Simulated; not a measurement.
C4H7BrO2: results and run times by method

C4H7BrO2 (SMILES COCOC=CBr) has 14 atoms, and is taken here as neutral and with spin multiplicity 1. A run at the r²SCAN-D4/def2-SVP level (151 basis functions) needed 2.3 s, on 4 threads of an Arm Neoverse V1. Every run below took under ten seconds.

Neighbour distances: C–Br 1.89 Å, C–O 1.34 to 1.42 Å, C–C 1.33 Å, C–H 1.08 to 1.11 Å. Single points, computed with an electronic-structure code. Each one ran with 4 threads of an Arm Neoverse V1.

Method     Basis                     Energy (hartree)  Wall time  Notes
r²SCAN-D4  def2-SVP (151 functions)  −2880.46861       2.3 s      no search from other starts
HF         STO-3G (55 functions)     −2846.00231       0.24 s

No ratio is drawn from the two times, since the runs differ in settings.

The r²SCAN-D4/def2-SVP run was launched with:
    dft run input.yaml --threads 4 --pin off --max-ram 7830MiB --events-out events.jsonl --progress --plain --runs-dir runs

Each time is the wall time of a single run on a host shared with other jobs, which makes it rough. The times of the program are those of a development build of December 2026. Unless noted, its times include a search for a lower state from other starts. Results belong to these settings; their convergence is not shown here.
